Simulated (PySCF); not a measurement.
The cost of calculations on C6H4FSe

C6H4FSe (SMILES Fc1cccc([Se-])c1) has 12 atoms, and is taken here with a charge of −1 and with spin multiplicity 1. A TDDFT calculation at the PBE0/def2-SVPD level (216 basis functions) took 27 s in PySCF, on 1 thread of an Arm Neoverse V2. Every run below took under a minute.

Neighbour distances: C–Se 1.87 Å, C–F 1.37 Å, C–C 1.37 to 1.39 Å, C–H 1.08 Å. TDDFT calculations with polarisability, run with PySCF 2.14.0 (with in-house routines). Settings: density fitting. Each one ran with 1 thread of an Arm Neoverse V2.

Method  Basis                      Lowest singlet excitation (eV)  HOMO–LUMO gap (eV)  Wall time  Notes
B97-D   pcseg-1 (145 functions)    2.95                            2.91                11 s       3 singlets and 5 triplets; continuum solvent, chloroform
PBE0    def2-SVPD (216 functions)  3.28                            4.29                27 s       6 singlets and 2 triplets

No cost ratio is given, since the runs differ in settings.

Each time is the wall time of a single run on a host shared with other jobs, which makes it rough. The results hold for the settings shown, and need not be converged.
